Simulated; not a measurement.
# Timings for RbO3I: PBE, HSE06 and more

The system is a crystal of composition RbO3I. A run at the HSE06 level (5 atoms, 4×4×4 k mesh) took 2.5 min, on 4 threads of an Intel Xeon at 2.5 GHz (Skylake/Cascade Lake). Every run below took under five minutes.

Cell: 5 atoms, space group R3m, edges of 4.541 Å, angles of 89.7°, 18.72 Å³ per atom. Single points with forces and stress, computed with an electronic-structure code. Settings: no spin polarisation.

| Method | Basis | k mesh | Gap (eV) | Pressure (GPa) | Largest force (eV/Å) | Wall time | Hardware | Notes |
| --- | --- | --- | --- | --- | --- | --- | --- | --- |
| PBE | PAW, 420 eV | 6×6×6 | 2.89 | 3.5 | 0.833 | 5.0 s | 4 threads, Intel Xeon Platinum 8259CL (Cascade Lake) | also bands on a path and fields on a grid |
| r²SCAN | PAW, 500 eV | 4×4×4 | 3.23 | 0.0 | 0.018 | 12 s | 4 threads, Intel Xeon at 2.5 GHz (Skylake/Cascade Lake) |  |
| HSE06 | PAW, 420 eV | 4×4×4 | 3.98 | −0.8 | 0.639 | 2.5 min | 4 threads, Intel Xeon at 2.5 GHz (Skylake/Cascade Lake) | also fields on a grid |
| LC-ωPBE | PAW, 420 eV | 4×4×4 | 9.05 | −2.9 | 1.401 | 45 s | 4 threads, Intel Xeon Platinum 8259CL (Cascade Lake) | also fields on a grid |
| PBE0 | PAW, 420 eV | 4×4×4 | 4.70 | −0.9 | 0.644 | 84 s | 4 threads, Intel Xeon Platinum 8259CL (Cascade Lake) | also bands on a path and fields on a grid |

No ratio to PBE is drawn for the higher levels, since the runs differ in hardware or settings.

Starting cell: 5 atoms, space group R3m, edges of 4.644 Å, angles of 88.5°, 20.01 Å³ per atom. Relaxations of cell and atoms, run with an electronic-structure code. Settings: a 6×6×6 k mesh; no spin polarisation. Each one ran with 4 threads of an Intel Xeon Platinum 8259CL (Cascade Lake).

| Method | Basis | Relaxed volume (Å³/atom) | Gap (eV) | Wall time |
| --- | --- | --- | --- | --- |
| LDA | PAW, 420 eV | 16.59 | 2.15 | 27 s |
| r²SCAN | PAW, 500 eV | 18.72 | 3.23 | 43 s |

No cost ratio is given, since the runs differ in settings.

The HSE06 run was launched with `dft run input.yaml --threads 4 --pin off --max-ram 4608MiB --backend cpu --events-out ev --progress --plain --runs-dir out`.

Times are wall-clock times, each measured once on a host shared with other jobs, which makes it rough. The program was a development build of December 2026, and later builds may differ in speed. Gaps are read on the k mesh, which can miss the band edges. Results belong to these settings; their convergence is not shown here.
